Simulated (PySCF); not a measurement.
# C2H10BNSi: results and run times by method

C2H10BNSi (SMILES C[SiH](C)BN) has 15 atoms, and is taken here as neutral and with spin multiplicity 1. An NMR calculation at the B3LYP/pcSseg-1 level (142 basis functions) needed 12 s in PySCF, on 1 thread of an Arm Neoverse V1. Every run below took under a minute.

Neighbour distances include: Si–C 1.89 Å, B–Si 2.02 Å, B–N 1.39 Å, Si–H 1.51 Å. NMR calculations, run with PySCF 2.14.0 (with in-house routines). Settings: pcSseg-1 (142 functions); density fitting. Hardware for each run: 1 thread of an Arm Neoverse V1.

| Method | Mean C shielding (ppm) | Mean H shielding (ppm) | HOMO–LUMO gap (eV) | Wall time |
| --- | --- | --- | --- | --- |
| BP86 | 184.4 | 29.24 | 4.98 | 18 s |
| PBE | 184.7 | 29.15 | 4.93 | 18 s |
| B3LYP | 183.8 | 29.44 | 6.72 | 12 s |
| PBE0 | 189.2 | 29.27 | 7.09 | 12 s |
| mPW1PW91 | 188.3 | 29.34 | 7.13 | 12 s |

At the same numerical settings on the same kind of machine, PBE0 took about 0.63 times as long as PBE. A ratio under one can come from fewer iterations or a quieter host.

Each time is the wall time of a single run on a host shared with other jobs, which makes it rough. The results hold for the settings shown, and need not be converged.
